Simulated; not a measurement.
# AsN: results and run times by method

AsN has 2 atoms, and is taken here with a charge of +1 and with spin multiplicity 2. A run at the BCCD(T)/6-31G* level (50 basis functions) finished in 1.4 s, on 1 thread of an Arm Neoverse V1. Every run below took under a minute.

Neighbour distances: As–N 1.60 Å. Single points, run with an electronic-structure code. Hardware for each run: 1 thread of an Arm Neoverse V1.

| Method | Basis | Energy (hartree) | Correlation energy (hartree) | Wall time | Notes |
| --- | --- | --- | --- | --- | --- |
| PBE | cc-pVDZ (41 functions) | −2289.74679 | – | 2.0 s | unrestricted |
| B97M-V | cc-pVDZ (41 functions) | −2289.70706 | – | 9.0 s | unrestricted |
| r²SCAN | cc-pVDZ (41 functions) | −2290.09301 | – | 6.5 s | unrestricted; also forces |
| HF | cc-pVDZ (41 functions) | −2288.21202 | – | 2.7 s | unrestricted |
| B3LYP | cc-pVDZ (41 functions) | −2290.17340 | – | 1.5 s | unrestricted |
| HSE06 | cc-pVDZ (41 functions) | −2289.79387 | – | 2.4 s | unrestricted |
| PBE0 | cc-pVDZ (41 functions) | −2289.79413 | – | 2.1 s | unrestricted; also forces |
| B2PLYP | cc-pVDZ (41 functions) | −2289.67169 | – | 3.2 s | 15 frozen orbitals; unrestricted |
| RPA@PBE | cc-pVDZ (41 functions) | −2288.54802 | −0.40214 | 3.9 s | 15 frozen orbitals; unrestricted |
| SC-NEVPT2(3,10) | cc-pVDZ (41 functions) | −2288.40447 | – | 13 s | frozen core; restricted open-shell |
| BCCD(T) | 6-31G* (50 functions) | −2288.19164 | −0.28940 | 1.4 s | 15 frozen orbitals; restricted open-shell; no search from other starts |

No ratio to PBE/cc-pVDZ is drawn for the higher levels, because of different settings or searches for a lower state. ⟨S²⟩ of the unrestricted determinant reaches 1.72, against 0.75 for a pure spin state. The T1 diagnostic reaches 0.061, so coupled cluster is less dependable here than usual.

The BCCD(T)/6-31G* run was launched with `dft run in.yaml --threads 1 --pin off --events-out ev --progress --plain --max-ram 2393MiB`.

Times are wall-clock times, each measured once on a shared host, where other jobs can slow it. The times of the program are those of a development build of December 2026. Unless noted, its times include a search for a lower state from other starts. The results hold for the settings shown, and need not be converged.
